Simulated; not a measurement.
How long does CCSD(T) take for CH6AlMgN?

CH6AlMgN (SMILES [CH3][Mg][NH][AlH2]) has 10 atoms, and is taken here as neutral and with spin multiplicity 1. A run at the CCSD(T)/def2-SVP level (94 basis functions) finished in 5.4 s, on 2 threads of an Arm Neoverse V1. Every run below took under ten seconds.

Neighbour distances include: Al–N 1.78 Å, Mg–N 1.93 Å, Mg–C 2.09 Å, Al–H 1.59 to 1.60 Å. Single points, run with an electronic-structure code. Each run used 2 threads of an Arm Neoverse V1.

Method   Basis                       Energy (hartree)  Correlation energy (hartree)  Wall time  Notes
MP2      def2-TZVPP (220 functions)  −538.10446        −0.68646                      3.6 s      8 frozen orbitals
CCSD(T)  def2-SVP (94 functions)     −537.63501        −0.48438                      5.4 s      8 frozen orbitals

No cost ratio is given, since the runs differ in settings.

The CCSD(T)/def2-SVP run was launched with:
    dft run input.yaml --threads 2 --pin off --max-ram 4350MiB --events-out events.jsonl --progress --plain --runs-dir runs

Each time is the wall time of a single run on a host shared with other jobs, which makes it rough. The program was a development build of December 2026, and later builds may differ in speed. Unless noted, its times include a search for a lower state from other starts. The results hold for the settings shown, and need not be converged.
